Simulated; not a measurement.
# MgGeH3Cl at 6 levels of theory: results, times and hardware

MgGeH3Cl (SMILES [Cl][Mg][GeH3]) has 6 atoms, and is taken here as neutral and with spin multiplicity 1. A run at the CCSD(T)/def2-TZVPP level (164 basis functions) finished in 41 s, on 2 threads of an Intel Xeon Platinum 8259CL (Cascade Lake). Every run below took under a minute.

Neighbour distances: Mg–Ge 2.57 Å, Mg–Cl 2.19 Å, Ge–H 1.54 Å. Single points, computed with an electronic-structure code. Settings: def2-TZVPP (164 functions). Each one ran with 2 threads of an Intel Xeon Platinum 8259CL (Cascade Lake).

| Method | Energy (hartree) | Correlation energy (hartree) | HOMO–LUMO gap (eV) | Wall time | Notes |
| --- | --- | --- | --- | --- | --- |
| PBE-D4 | −2738.54242 | – | – | 1.8 s |  |
| r²SCAN-D4 | −2739.11002 | – | – | 3.6 s |  |
| B3LYP-D4 | −2739.26992 | – | – | 2.6 s |  |
| PBE0-D4 | −2738.65704 | – | 6.20 | 2.8 s |  |
| ωB97M-V | −2739.01414 | – | – | 8.0 s |  |
| CCSD(T) | −2737.02642 | −0.70764 | – | 41 s | 15 frozen orbitals |

With matching settings and hardware, r²SCAN-D4 took about 2.0 times as long as PBE-D4, ωB97M-V about 4.4 times and CCSD(T) about 23 times.

The CCSD(T) run was launched with `dft run in.yaml --threads 2 --pin off --events-out ev --progress --plain --max-ram 4352MiB`.

Times are wall-clock times, each measured once on a host shared with other jobs, which makes it rough. The times of the program are those of a development build of December 2026. Unless noted, its times include a search for a lower state from other starts. Results belong to these settings; their convergence is not shown here.
